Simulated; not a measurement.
# What HF and r²SCAN cost for AlGeHTeO

AlGeHTeO has 5 atoms, and is taken here as neutral and with spin multiplicity 3, which need not be its ground state. A run at the r²SCAN-D4/def2-SVP level (95 basis functions) needed 34 s, on 1 thread of an AMD EPYC (Zen 3). Every run below took under a minute.

Neighbour distances: Al–Te 2.50 Å, Ge–O 1.80 Å, Al–O 1.67 Å, Al–H 1.54 Å. Single points, run with an electronic-structure code. Settings: unrestricted. Each run used 1 thread of an AMD EPYC (Zen 3).

| Method | Basis | Energy (hartree) | Wall time | Notes |
| --- | --- | --- | --- | --- |
| r²SCAN-D4 | def2-SVP (95 functions) | −2662.96603 | 34 s | no search from other starts; core potential |
| HF | STO-3G (60 functions) | −8912.36638 | 29 s |  |

No cost ratio is given, since the runs differ in settings.

The r²SCAN-D4/def2-SVP run was launched with `dft run input.yaml --threads 1 --pin off --max-ram 2610MiB --events-out events.jsonl --progress --plain --runs-dir runs`.

Each time is the wall time of a single run on a shared host, where other jobs can slow it. The program was a development build of December 2026, and later builds may differ in speed. Unless noted, its times include a search for a lower state from other starts. The results hold for the settings shown, and need not be converged.
